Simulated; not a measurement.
# How long does B3LYP take for WH6F?

WH6F has 8 atoms, and is taken here as neutral and with spin multiplicity 2. A geometry optimisation at the B3LYP/def2-SVP level (76 basis functions) needed 20 s, on 2 threads of an Arm Neoverse V2. Every run below took under a minute.

Neighbour distances at the start: W–F 1.87 Å, W–H 1.65 to 1.70 Å. No bond of normal length joins WH5F and H, which come within 2.13 Å. Geometry optimisation, computed with an electronic-structure code. Settings: def2-SVP (76 functions); unrestricted; core potential. B3LYP took 20 s on 2 threads of an Arm Neoverse V2. Result: energy −170.31376 hartree, dipole 2.58 D.

Neighbour distances at the start: W–F 1.87 Å, W–H 1.66 to 1.71 Å. No bond of normal length joins WH5F and H, which come within 2.13 Å. Geometry optimisation, computed with an electronic-structure code. Settings: def2-SVP (76 functions); unrestricted; core potential. PBE took 20 s on 2 threads of an Arm Neoverse V1. Result: energy −170.22384 hartree, dipole 2.52 D.

The B3LYP run was launched with `dft run input.yaml --threads 2 --pin off --max-ram 3072MiB --backend cpu --events-out ev --progress --plain --runs-dir out`.

Each time is the wall time of a single run on a host shared with other jobs, which makes it rough. The times of the program are those of a development build of December 2026. Unless noted, its times include a search for a lower state from other starts. Results belong to these settings; their convergence is not shown here.
